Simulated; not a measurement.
ScGa15N16: results and run times by method

The system is a supercell of composition ScGa15N16 with a charge of +1 per cell. A run at the HSE06 level (32 atoms, 1×1×1 shifted k mesh) finished in 62 s, on 8 threads of an Intel Xeon 6975P-C (Granite Rapids), building on an earlier run. Every run below took under five minutes.

Cell: 32 atoms, edges of 6.437, 6.437 and 10.487 Å, angles of 90°, 90° and 120°, 11.76 Å³ per atom. Single points with forces, computed with an electronic-structure code. Settings: a 1×1×1 shifted k mesh; spin-polarised; total moment held. Each run used 8 threads of an Intel Xeon 6975P-C (Granite Rapids).

Method  Basis                         Gap (eV)  Largest force (eV/Å)  Net moment (μB)  Wall time  Notes
LDA     PAW (an earlier set), 420 eV  0.11      0.102                 1.00             4.2 s
PBE     PAW (an earlier set), 550 eV  0.14      0.019                 1.00             6.6 s
r²SCAN  PAW (an earlier set), 500 eV  0.19      0.178                 1.00             8.6 s
HSE06   PAW (an earlier set), 420 eV  0.72      0.155                 1.00             62 s       started from an earlier run; also populations, field gradients and analysis of states

No ratio to PBE is drawn for r²SCAN or HSE06, since the runs differ in settings. From LDA to HSE06 the gap goes from 0.11 to 0.72 eV. At one k point in this cell, the results of HSE06 may be off.

The HSE06 run was launched with:
    dft run input.yaml --threads 8 --pin off --max-ram 19783MiB --backend cpu --events-out ev --progress --plain --runs-dir out

Times are wall-clock times, each measured once on a shared host, where other jobs can slow it. The times of the program are those of a development build of December 2026. With spin, its times can include a search for a lower state. Gaps lie between the cell's highest filled and lowest empty level on the k mesh. The 1×1×1 mesh is coarse, and a denser one would cost more. The results hold for the settings shown, and need not be converged.
